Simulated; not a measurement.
# Ge3 at 14 levels of theory: results, times and hardware

Ge3 has 3 atoms, and is taken here as neutral and with spin multiplicity 1. A run at the CCSDT(Q)/cc-pVDZ level (81 basis functions) finished in 22 s, on 1 thread of an Intel Xeon Platinum 8375C (Ice Lake).

Neighbour distances: Ge–Ge 2.30 to 2.98 Å. Single points, run with an electronic-structure code. Each one ran with 1 thread of an Intel Xeon Platinum 8375C (Ice Lake).

| Method | Basis | Energy (hartree) | Correlation energy (hartree) | Wall time | Notes |
| --- | --- | --- | --- | --- | --- |
| PBE | cc-pVDZ (81 functions) | −6229.96871 | – | 13 s | unrestricted |
| B97M-V | cc-pVDZ (81 functions) | −6229.70742 | – | 30 s | unrestricted |
| r²SCAN | cc-pVDZ (81 functions) | −6230.85958 | – | 37 s | unrestricted |
| HF | cc-pVDZ (81 functions) | −6225.96856 | – | 54 s | unrestricted |
| B3LYP | cc-pVDZ (81 functions) | −6231.03508 | – | 12 s | unrestricted |
| PBE0 | cc-pVDZ (81 functions) | −6230.11136 | – | 14 s | unrestricted |
| ωB97M-V | cc-pVDZ (81 functions) | −6230.55272 | – | 44 s | unrestricted |
| B2PLYP | cc-pVDZ (81 functions) | −6229.64976 | – | 54 s | 42 frozen orbitals; unrestricted |
| RPA@PBE | cc-pVDZ (81 functions) | −6226.32462 | −0.41657 | 28 s | 42 frozen orbitals; unrestricted |
| SC-NEVPT2(8,8) | cc-pVDZ (81 functions) | −6226.19460 | – | 35 s | frozen core |
| CCSD(T) | cc-pVDZ (81 functions) | −6226.24328 | −0.28236 | 9.0 s | 42 frozen orbitals; no search from other starts; also forces |
| CCSD(T) | def2-SVPD (114 functions) | −6225.55841 | −0.29288 | 19 s | 42 frozen orbitals |
| CCSDT | cc-pVDZ (81 functions) | −6226.24430 | −0.28338 | 74 s | 42 frozen orbitals; also forces |
| CCSDT(Q) | cc-pVDZ (81 functions) | −6226.24718 | −0.28626 | 22 s | 42 frozen orbitals |

At the same numerical settings on the same kind of machine, CCSDT(Q)/cc-pVDZ took about 0.64 times as long as SC-NEVPT2(8,8)/cc-pVDZ. A ratio under one can come from fewer iterations or a quieter host. No ratio to SC-NEVPT2(8,8)/cc-pVDZ is drawn for CCSD(T)/cc-pVDZ, CCSD(T)/def2-SVPD or CCSDT/cc-pVDZ, since the runs differ in settings. ⟨S²⟩ of the unrestricted determinant reaches 0.99, against 0.00 for a pure spin state.

Neighbour distances: Ge–Ge 2.30 to 2.98 Å. The geometry need not be a minimum. Single points, computed with an electronic-structure code. Settings: cc-pVDZ (81 functions). Each one ran with 1 thread of an Intel Xeon Platinum 8375C (Ice Lake).

| Method | Energy (hartree) | Correlation energy (hartree) | Wall time | Notes |
| --- | --- | --- | --- | --- |
| PBE | −6229.96892 | – | 15 s | unrestricted |
| MP2 | −6226.25766 | −0.29687 | 8.5 s | 27 frozen orbitals; also forces |

No cost ratio is given, since the runs differ in settings.

The CCSDT(Q)/cc-pVDZ run was launched with `dft run in.yaml --threads 1 --pin off --events-out ev --progress --plain --max-ram 2393MiB`.

Each time is the wall time of a single run on a host shared with other jobs, which makes it rough. The times of the program are those of a development build of December 2026. Unless noted, its times include a search for a lower state from other starts. The results hold for the settings shown, and need not be converged.
